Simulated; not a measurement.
# What LDA and CCSD(T) cost for CH5F2NSi

CH5F2NSi (SMILES N[SiH2]C(F)F) has 10 atoms, and is taken here as neutral and with spin multiplicity 1. A run at the CCSD(T)/def2-TZVPP level (236 basis functions) needed 1.7 min, on 4 threads of an AMD EPYC 7B13 (Zen 3).

Neighbour distances include: Si–N 1.71 Å, Si–C 1.92 Å, C–F 1.37 Å, Si–H 1.48 to 1.49 Å. Single points, run with an electronic-structure code. Hardware for each run: 4 threads of an AMD EPYC 7B13 (Zen 3).

| Method | Basis | Energy (hartree) | Correlation energy (hartree) | HOMO–LUMO gap (eV) | Dipole (D) | Wall time | Notes |
| --- | --- | --- | --- | --- | --- | --- | --- |
| LDA | def2-TZVPP (236 functions) | −581.94554 | – | 5.41 | – | 1.1 s |  |
| BLYP-D4 | def2-TZVPP (236 functions) | −585.15959 | – | 5.48 | – | 1.6 s |  |
| B97M-V | def2-TZVPP (236 functions) | −585.04241 | – | 6.11 | – | 6.0 s |  |
| r²SCAN-D4 | def2-TZVPP (236 functions) | −585.04019 | – | 6.30 | 2.91 | 3.5 s | also forces |
| BHLYP-D4 | def2-TZVPP (236 functions) | −585.08113 | – | 9.95 | – | 2.7 s |  |
| HSE06-D4 | def2-TZVPP (236 functions) | −584.76227 | – | 7.03 | – | 2.7 s |  |
| PBE0-D4 | def2-TZVPP (236 functions) | −584.78238 | – | 7.81 | – | 2.3 s |  |
| B2PLYP | def2-TZVPP (236 functions) | −584.89662 | – | – | – | 3.8 s | 9 frozen orbitals |
| MP2 | def2-QZVPP (448 functions) | −584.30580 | −1.08439 | – | – | 15 s | 9 frozen orbitals |
| RPA@PBE | def2-TZVPP (236 functions) | −584.72237 | −1.58953 | – | – | 4.1 s | 9 frozen orbitals |
| CCSD(T) | def2-TZVPP (236 functions) | −584.26506 | −1.06624 | – | – | 1.7 min | 9 frozen orbitals |

At the same numerical settings on the same kind of machine, B2PLYP/def2-TZVPP took about 3.6 times as long as LDA/def2-TZVPP, RPA@PBE/def2-TZVPP about 3.9 times and CCSD(T)/def2-TZVPP about 96 times. No ratio to LDA/def2-TZVPP is drawn for r²SCAN-D4/def2-TZVPP or MP2/def2-QZVPP, since the runs differ in settings.

The CCSD(T)/def2-TZVPP run was launched with `dft run in.yaml --threads 4 --pin off --events-out ev --progress --plain --max-ram 10444MiB`.

Each time is the wall time of a single run on a shared host, where other jobs can slow it. The program was a development build of December 2026, and later builds may differ in speed. Unless noted, its times include a search for a lower state from other starts. The results hold for the settings shown, and need not be converged.
